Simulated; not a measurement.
# CH3FNO: results and run times by method

CH3FNO (SMILES [NH2+]=C(O)F) has 7 atoms, and is taken here with a charge of +1 and with spin multiplicity 1. A run at the CCSD(T)/def2-TZVP level (142 basis functions) needed 38 s, on 1 thread of an Arm Neoverse V1.

Neighbour distances include: C–F 1.28 Å, C–O 1.28 Å, C–N 1.30 Å, O–H 0.98 Å. Single points, run with an electronic-structure code. Each run used 1 thread of an Arm Neoverse V1.
- PBE0 (def2-TZVPD, 181 functions; also forces): 5.4 s; energy −269.29493 hartree, HOMO–LUMO gap 9.43 eV
- CCSD(T) (def2-TZVP, 142 functions; 4 frozen orbitals): 38 s; energy −269.09855 hartree, correlation energy −0.86349 hartree

No cost ratio is given, since the runs differ in settings.

Another geometry was used too. Neighbour distances include: C–F 1.29 Å, C–O 1.26 Å, C–N 1.30 Å, O–H 0.98 Å. Single point, run with an electronic-structure code. Settings: def2-SVP (71 functions); no search from other starts. r²SCAN-D4 took 1.6 s on 1 thread of an Arm Neoverse V1. Result: energy −269.12462 hartree.

The CCSD(T)/def2-TZVP run was launched with `dft run input.yaml --threads 1 --pin off --max-ram 2610MiB --events-out events.jsonl --progress --plain --runs-dir runs`.

Times are wall-clock times, each measured once on a host shared with other jobs, which makes it rough. The program was a development build of December 2026, and later builds may differ in speed. Unless noted, its times include a search for a lower state from other starts. Results belong to these settings; their convergence is not shown here.
